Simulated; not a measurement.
# Timings for Zr30Ti2O64: r²SCAN and HSE06

The system is a supercell of composition Zr30Ti2O64. A run at the HSE06 level (96 atoms, 1×1×1 shifted k mesh) finished in 60 s, on one NVIDIA H100 GPU and 4 threads of an AMD EPYC 7R13 (Zen 3). Every run below took under five minutes.

Cell: 96 atoms, edges of 10.256, 10.423 and 10.590 Å, angles of 90°, 99.6° and 90°, 11.63 Å³ per atom. Single points with forces, populations and analysis of states, run with an electronic-structure code. Settings: a 1×1×1 shifted k mesh; no spin polarisation; symmetry off. Hardware for each run: one NVIDIA H100 GPU and 4 threads of an AMD EPYC 7R13 (Zen 3).

| Method | Basis | Gap (eV) | Largest force (eV/Å) | Wall time | Notes |
| --- | --- | --- | --- | --- | --- |
| r²SCAN | PAW, 500 eV | 3.48 | 0.100 | 7.6 s |  |
| HSE06 | PAW, 420 eV | 4.74 | 0.290 | 60 s | also fields on a grid |

No ratio is drawn from the two times, since the runs differ in settings.

The HSE06 run was launched with `dft run in.yaml --threads 4 --pin off --max-ram 42750MiB --runs-dir r --events-out ev --progress --plain --backend cuda --devices 0, --max-vram 37GiB`.

Each time is the wall time of a single run on a shared host, where other jobs can slow it. Other jobs may have used the GPU too. The times of the program are those of a development build of December 2026. Gaps lie between the cell's highest filled and lowest empty level on the k mesh. The results hold for the settings shown, and need not be converged.
